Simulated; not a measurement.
# C3Ge2 at 3 levels of theory: results, times and hardware

C3Ge2 has 5 atoms, and is taken here with a charge of −1 and with spin multiplicity 2. A run at the PBE0-D4/def2-TZVPD level (219 basis functions) finished in 86 s, on 4 threads of an Arm Neoverse V2.

Neighbour distances: Ge–C 1.79 Å, C–C 1.30 Å. Single points, run with an electronic-structure code. Settings: def2-TZVPD (219 functions); unrestricted; no search from other starts. Each one ran with 4 threads of an Arm Neoverse V2.
- PBE-D4 (started from an earlier run): 35 s; energy −4267.54685 hartree
- r²SCAN-D4 (started from an earlier run): 41 s; energy −4268.21971 hartree
- PBE0-D4: 86 s; energy −4267.63325 hartree

No ratio to PBE-D4 is drawn for r²SCAN-D4 or PBE0-D4, because of different settings or a start from an earlier run. The highest filled level lies above zero in at least one run, where the extra charge is then held only by the finite basis.

The PBE0-D4 run was launched with `dft run in.yaml --threads 4 --pin off --events-out ev --progress --plain --max-ram 4787MiB`.

Times are wall-clock times, each measured once on a host shared with other jobs, which makes it rough. The times of the program are those of a development build of December 2026. The results hold for the settings shown, and need not be converged.
